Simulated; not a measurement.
# What HF and r²SCAN cost for CH4BCaF

CH4BCaF has 8 atoms, and is taken here as neutral and with spin multiplicity 1. A run at the r²SCAN-D4/def2-SVP level (86 basis functions) took 1.5 s, on 2 threads of an Arm Neoverse V2. Every run below took under ten seconds.

Neighbour distances include: Ca–F 2.66 Å, Ca–C 3.15 Å, Ca–B 2.25 Å, B–F 1.45 Å. Single points, computed with an electronic-structure code. Hardware for each run: 2 threads of an Arm Neoverse V2.
- r²SCAN-D4 (def2-SVP, 86 functions; no search from other starts): 1.5 s; energy −842.44170 hartree
- HF (STO-3G, 32 functions): 0.10 s; energy −832.08202 hartree

No ratio is drawn from the two times, since the runs differ in settings.

The r²SCAN-D4/def2-SVP run was launched with `dft run input.yaml --threads 2 --pin off --max-ram 4350MiB --events-out events.jsonl --progress --plain --runs-dir runs`.

Each time is the wall time of a single run on a host shared with other jobs, which makes it rough. The program was a development build of December 2026, and later builds may differ in speed. Unless noted, its times include a search for a lower state from other starts. The results hold for the settings shown, and need not be converged.
